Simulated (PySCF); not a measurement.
C4H7NS: results and run times by method

C4H7NS (SMILES CNC=CC=S) has 13 atoms, and is taken here as neutral and with spin multiplicity 1. An NMR calculation at the PBE0/pcSseg-1 level (144 basis functions) needed 13 s in PySCF, on 1 thread of an Intel Xeon Platinum 8488C (Sapphire Rapids). Every run below took under a minute.

Neighbour distances include: C–S 1.66 Å, C–N 1.32 to 1.43 Å, C–C 1.38 to 1.40 Å, N–H 1.03 Å. NMR calculations, run with PySCF 2.14.0 (with in-house routines). Settings: pcSseg-1 (144 functions); density fitting. Each run used 1 thread of an Intel Xeon Platinum 8488C (Sapphire Rapids).

Method     Mean C shielding (ppm)  Mean H shielding (ppm)  HOMO–LUMO gap (eV)  Wall time
BHandHLYP  51.8                    25.12                   6.09                12 s
PBE0       56.5                    24.90                   4.25                13 s

Times are wall-clock times, each measured once on a host shared with other jobs, which makes it rough. The results hold for the settings shown, and need not be converged.
